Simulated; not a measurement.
# The cost of calculations on C2HFMg2

C2HFMg2 (SMILES [F][Mg][C]#[C][MgH]) has 6 atoms, and is taken here as neutral and with spin multiplicity 1. A run at the CCSD(T)/def2-TZVP level (163 basis functions) needed 26 s, on 1 thread of an Arm Neoverse V1. Every run below took under a minute.

Neighbour distances: Mg–F 1.71 Å, Mg–C 2.00 to 2.06 Å, C–C 1.21 Å, Mg–H 1.62 Å. Single points, run with an electronic-structure code. Each run used 1 thread of an Arm Neoverse V1.
- r²SCAN-D4 (def2-SVP, 83 functions; no search from other starts): 2.4 s; energy −576.39427 hartree
- HF (STO-3G, 34 functions): 0.16 s; energy −567.62378 hartree

No ratio is drawn from the two times, since the runs differ in settings.

Another geometry was used too. Neighbour distances: Mg–F 1.76 Å, Mg–C 2.02 to 2.04 Å, C–C 1.24 Å, Mg–H 1.70 Å. Single point, computed with an electronic-structure code. Settings: def2-TZVP (163 functions). CCSD(T) (5 frozen orbitals) took 26 s on 1 thread of an Arm Neoverse V1. Result: energy −576.05865 hartree, correlation energy −0.99210 hartree.

The CCSD(T)/def2-TZVP run was launched with `dft run input.yaml --threads 1 --pin off --max-ram 2610MiB --events-out events.jsonl --progress --plain --runs-dir runs`.

Times are wall-clock times, each measured once on a shared host, where other jobs can slow it. The program was a development build of December 2026, and later builds may differ in speed. Unless noted, its times include a search for a lower state from other starts. The results hold for the settings shown, and need not be converged.
